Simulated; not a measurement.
# CH3AlFSi at 3 levels of theory: results, times and hardware

CH3AlFSi (SMILES [F][Al+][CH]=[SiH2]) has 7 atoms, and is taken here with a charge of +1 and with spin multiplicity 1. A run at the CCSD(T)/def2-TZVP level (154 basis functions) finished in 13 s, on 1 thread of an Intel Xeon 6975P-C (Granite Rapids).

Neighbour distances include: Al–F 1.63 Å, Si–C 1.81 Å, Al–C 1.91 Å, Si–H 1.46 Å. Single points, run with an electronic-structure code. Each run used 1 thread of an Intel Xeon 6975P-C (Granite Rapids).
- r²SCAN-D4 (def2-SVP, 79 functions; no search from other starts): 1.2 s; energy −671.00723 hartree, HOMO–LUMO gap 3.55 eV
- HF (STO-3G, 31 functions): 0.12 s; energy −661.59916 hartree

No cost ratio is given, since the runs differ in settings.

Another geometry was used too. Neighbour distances include: Al–F 1.63 Å, Si–C 1.73 Å, Al–C 1.83 Å, Si–H 1.48 Å. Single point, run with an electronic-structure code. Settings: def2-TZVP (154 functions). CCSD(T) (12 frozen orbitals) took 13 s on 1 thread of an Intel Xeon 6975P-C (Granite Rapids). Result: energy −670.36721 hartree, correlation energy −0.61752 hartree.

The CCSD(T)/def2-TZVP run was launched with `dft run input.yaml --threads 1 --pin off --max-ram 2610MiB --events-out events.jsonl --progress --plain --runs-dir runs`.

Each time is the wall time of a single run on a shared host, where other jobs can slow it. The program was a development build of December 2026, and later builds may differ in speed. Unless noted, its times include a search for a lower state from other starts. Results belong to these settings; their convergence is not shown here.
